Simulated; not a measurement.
# The cost of calculations on CH5AlBO

CH5AlBO (SMILES C[B+][O][AlH2]) has 9 atoms, and is taken here with a charge of +1 and with spin multiplicity 1. A run at the CCSD(T)/def2-TZVP level (160 basis functions) needed 11 s, on 2 threads of an Intel Xeon Platinum 8559C (Emerald Rapids). Every run below took under a minute.

Neighbour distances include: Al–O 1.85 Å, B–O 1.23 Å, B–C 1.50 Å, Al–H 1.56 Å. Single points, run with an electronic-structure code. Hardware for each run: 2 threads of an Intel Xeon Platinum 8559C (Emerald Rapids).
- PBE0 (def2-TZVPD, 202 functions; also forces): 6.0 s; energy −383.22157 hartree, HOMO–LUMO gap 7.29 eV
- CCSD(T) (def2-TZVP, 160 functions; 8 frozen orbitals): 11 s; energy −382.77245 hartree, correlation energy −0.59475 hartree

No cost ratio is given, since the runs differ in settings.

Another geometry was used too. Neighbour distances include: Al–O 1.78 Å, B–O 1.23 Å, B–C 1.50 Å, Al–H 1.52 Å. Single point, run with an electronic-structure code. Settings: def2-SVP (85 functions); no search from other starts. r²SCAN-D4 took 0.62 s on 2 threads of an Intel Xeon Platinum 8559C (Emerald Rapids). Result: energy −383.15006 hartree.

The CCSD(T)/def2-TZVP run was launched with `dft run input.yaml --threads 2 --pin off --max-ram 4350MiB --events-out events.jsonl --progress --plain --runs-dir runs`.

Times are wall-clock times, each measured once on a host shared with other jobs, which makes it rough. The times of the program are those of a development build of December 2026. Unless noted, its times include a search for a lower state from other starts. Results belong to these settings; their convergence is not shown here.
